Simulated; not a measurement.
# The cost of calculations on CH2NaPSn

CH2NaPSn (SMILES [CH]1=[Sn]2[Na-][PH+]12) has 6 atoms, and is taken here as neutral and with spin multiplicity 1. A run at the r²SCAN-D4/def2-SVP level (83 basis functions) took 1.8 s, on 2 threads of an Arm Neoverse V2. Every run below took under ten seconds.

Neighbour distances include: Sn–P 2.71 Å, Na–Sn 2.98 Å, Sn–C 2.03 Å, Na–P 2.73 Å. Single points, computed with an electronic-structure code. Hardware for each run: 2 threads of an Arm Neoverse V2.
- r²SCAN-D4 (def2-SVP, 83 functions; no search from other starts; core potential): 1.8 s; energy −757.02355 hartree
- HF (STO-3G, 52 functions): 0.43 s; energy −6498.50338 hartree

No cost ratio is given, since the runs differ in settings.

The r²SCAN-D4/def2-SVP run was launched with `dft run input.yaml --threads 2 --pin off --max-ram 4350MiB --events-out events.jsonl --progress --plain --runs-dir runs`.

Each time is the wall time of a single run on a shared host, where other jobs can slow it. The times of the program are those of a development build of December 2026. Unless noted, its times include a search for a lower state from other starts. Results belong to these settings; their convergence is not shown here.
